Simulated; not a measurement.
# The cost of calculations on C2H5KOSn

C2H5KOSn has 10 atoms, and is taken here as neutral and with spin multiplicity 1. A run at the CCSD(T)/def2-SVP level (117 basis functions) finished in 27 s, on 2 threads of an Arm Neoverse V1. Every run below took under a minute.

Neighbour distances include: K–Sn 3.41 Å, Sn–O 2.24 Å, Sn–C 2.26 Å, K–O 2.35 Å. Single points, computed with an electronic-structure code. Settings: core potential. Hardware for each run: 2 threads of an Arm Neoverse V1.
- PBE0 (def2-TZVPD, 251 functions; also forces): 15 s; energy −968.40845 hartree, HOMO–LUMO gap 3.36 eV, dipole 9.40 D
- MP2 (def2-TZVPP, 246 functions; 12 frozen orbitals): 10 s; energy −967.16184 hartree, correlation energy −1.08055 hartree
- CCSD(T) (def2-SVP, 117 functions; 12 frozen orbitals): 27 s; energy −966.51523 hartree, correlation energy −0.69383 hartree

No ratio to PBE0/def2-TZVPD is drawn for MP2/def2-TZVPP or CCSD(T)/def2-SVP, since the runs differ in settings.

The CCSD(T)/def2-SVP run was launched with `dft run input.yaml --threads 2 --pin off --max-ram 4350MiB --events-out events.jsonl --progress --plain --runs-dir runs`.

Times are wall-clock times, each measured once on a host shared with other jobs, which makes it rough. The program was a development build of December 2026, and later builds may differ in speed. Unless noted, its times include a search for a lower state from other starts. The results hold for the settings shown, and need not be converged.
